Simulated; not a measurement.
# The cost of calculations on SiBr5

The system is a crystal of composition SiBr5. A run at the r²SCAN level (12 atoms, 6×6×4 k mesh) took 3.9 min, on 1 thread of an Intel Xeon at 2.5 GHz (Skylake/Cascade Lake). Every run below took under five minutes.

Cell: 12 atoms, space group P-3m1, edges of 8.629, 8.629 and 10.957 Å, angles of 90°, 90° and 120°, 58.87 Å³ per atom. Single points with forces and stress, computed with an electronic-structure code. Settings: no spin polarisation. Each one ran with 1 thread of an Intel Xeon at 2.5 GHz (Skylake/Cascade Lake).

| Method | Basis | k mesh | Gap (eV) | Pressure (GPa) | Largest force (eV/Å) | Wall time |
| --- | --- | --- | --- | --- | --- | --- |
| PBE | PAW, 420 eV | 3×3×2 | 2.14 | 0.0 | 0.003 | 27 s |
| r²SCAN | PAW, 500 eV | 6×6×4 | 2.47 | −0.5 | 0.273 | 3.9 min |

No cost ratio is given, since the runs differ in settings.

The r²SCAN run was launched with `dft run input.yaml --threads 1 --pin off --max-ram 2560MiB --backend cpu --events-out ev --progress --plain --runs-dir out`.

Times are wall-clock times, each measured once on a shared host, where other jobs can slow it. The times of the program are those of a development build of December 2026. Gaps are read on the k mesh, which can miss the band edges. Results belong to these settings; their convergence is not shown here.
